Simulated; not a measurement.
# C2H4BF2 at 2 levels of theory: results, times and hardware

C2H4BF2 (SMILES [CH2+]CB(F)F) has 9 atoms, and is taken here with a charge of +1 and with spin multiplicity 3, which need not be its ground state. A run at the PBE0/def2-TZVPD level (227 basis functions) took 48 s, on 1 thread of an AMD EPYC (Zen 3). Every run below took under a minute.

Neighbour distances: B–F 1.29 Å, C–C 1.38 Å, B–C 1.79 Å, C–H 1.09 Å. Single point, run with an electronic-structure code. Settings: def2-TZVPD (227 functions); unrestricted. PBE0 took 48 s on 1 thread of an AMD EPYC (Zen 3). Result: energy −302.57341 hartree.

Another geometry was used too. Neighbour distances: B–F 1.27 Å, C–C 1.38 Å, B–C 1.74 Å, C–H 1.09 Å. Single point, computed with an electronic-structure code. Settings: def2-SVP (90 functions); unrestricted; no search from other starts. r²SCAN-D4 took 21 s on 1 thread of an AMD EPYC (Zen 3). Result: energy −302.39327 hartree.

A busy host probably lengthened the run of r²SCAN-D4.

The PBE0/def2-TZVPD run was launched with `dft run input.yaml --threads 1 --pin off --max-ram 2610MiB --events-out events.jsonl --progress --plain --runs-dir runs`.

Times are wall-clock times, each measured once on a host shared with other jobs, which makes it rough. The program was a development build of December 2026, and later builds may differ in speed. Unless noted, its times include a search for a lower state from other starts. Results belong to these settings; their convergence is not shown here.
